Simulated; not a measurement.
The cost of calculations on Ta4H3

The system is a crystal of composition Ta4H3. A run at the r²SCAN level (7 atoms, 6×6×10 k mesh) finished in 21 s, on 1 thread of an Intel Xeon Platinum 8488C (Sapphire Rapids). Every run below took under five minutes.

Cell: 7 atoms, space group P-42m, edges of 4.823, 4.823 and 3.467 Å, angles of 90°, 11.52 Å³ per atom. Single points with forces and stress, computed with an electronic-structure code. Settings: a 6×6×10 k mesh; no spin polarisation. Each run used 1 thread of an Intel Xeon Platinum 8488C (Sapphire Rapids).

Method  Basis        Gap (eV)  Pressure (GPa)  Largest force (eV/Å)  Wall time  Notes
PBE     PAW, 420 eV  none      0.0             0.002                 2.2 min    also bands on a path, DOS, Bader charges, populations and fields on a grid
r²SCAN  PAW, 500 eV  none      −3.0            0.062                 21 s

No ratio is drawn from the two times, since the runs differ in settings.

The r²SCAN run was launched with:
    dft run input.yaml --threads 1 --pin off --max-ram 2560MiB --backend cpu --events-out ev --progress --plain --runs-dir out

Times are wall-clock times, each measured once on a host shared with other jobs, which makes it rough. The times of the program are those of a development build of December 2026. The results hold for the settings shown, and need not be converged.
